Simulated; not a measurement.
# What PBEsol and r²SCAN cost for Ca3Mg5O8

The system is a periodic cell of composition Ca3Mg5O8. A run at the r²SCAN level (64 atoms, 1×1×1 shifted k mesh) finished in 4.2 s, on one NVIDIA GB300 GPU and 8 threads of an Arm Neoverse V2.

Cell: 64 atoms, space group P1, edges of 8.900 Å, angles of 90°, 11.02 Å³ per atom. Single point with forces, populations and analysis of states, run with an electronic-structure code. Settings: plane waves to 500 eV with PAW; a 1×1×1 shifted k mesh; no spin polarisation; symmetry off. r²SCAN took 4.2 s on one NVIDIA GB300 GPU and 8 threads of an Arm Neoverse V2. Result: gap 5.92 eV, largest force 0.149 eV/Å.

Starting cell: 64 atoms, space group P1, edges of 8.849 Å, angles of 90°, 10.83 Å³ per atom. Relaxation of the atoms and part of the cell, computed with an electronic-structure code. Further output: populations. Settings: plane waves to 420 eV with PAW; a 1×1×1 shifted k mesh; no spin polarisation; symmetry off. PBEsol took 7.4 s on one NVIDIA GB300 GPU and 8 threads of an Arm Neoverse V2. Result: relaxed volume 11.02 Å³/atom, gap 5.12 eV.

The r²SCAN run was launched with `dft run in.yaml --threads 8 --pin off --max-ram 118750MiB --runs-dir r --events-out ev --progress --plain --backend cuda --devices 0,`.

Each time is the wall time of a single run on a shared host, where other jobs can slow it. Other jobs may have used the GPU too. The program was a development build of December 2026, and later builds may differ in speed. Gaps are read on the k mesh, which can miss the band edges. The 1×1×1 mesh is coarse, and a denser one would cost more. Results belong to these settings; their convergence is not shown here.
